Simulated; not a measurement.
# CH7AlGe at 2 levels of theory: results, times and hardware

CH7AlGe (SMILES [CH3][AlH][GeH3]) has 10 atoms, and is taken here as neutral and with spin multiplicity 3, which need not be its ground state. A run at the PBE0/def2-TZVPD level (197 basis functions) needed 21 s, on 2 threads of an Arm Neoverse N1.

Neighbour distances include: Al–Ge 2.48 Å, Al–C 1.96 Å, Ge–H 1.54 to 1.55 Å, Al–H 1.60 Å. Single point, computed with an electronic-structure code. Settings: def2-TZVPD (197 functions); unrestricted. PBE0 took 21 s on 2 threads of an Arm Neoverse N1. Result: energy −2361.19268 hartree.

Another geometry was used too. Neighbour distances include: Al–Ge 2.43 Å, Al–C 1.98 Å, Ge–H 1.51 to 1.52 Å, Al–H 1.55 Å. Single point, run with an electronic-structure code. Settings: def2-SVP (99 functions); unrestricted; no search from other starts. r²SCAN-D4 took 5.7 s on 2 threads of an Arm Neoverse N1. Result: energy −2361.16448 hartree.

The PBE0/def2-TZVPD run was launched with `dft run input.yaml --threads 2 --pin off --max-ram 4350MiB --events-out events.jsonl --progress --plain --runs-dir runs`.

Each time is the wall time of a single run on a host shared with other jobs, which makes it rough. The program was a development build of December 2026, and later builds may differ in speed. Unless noted, its times include a search for a lower state from other starts. The results hold for the settings shown, and need not be converged.
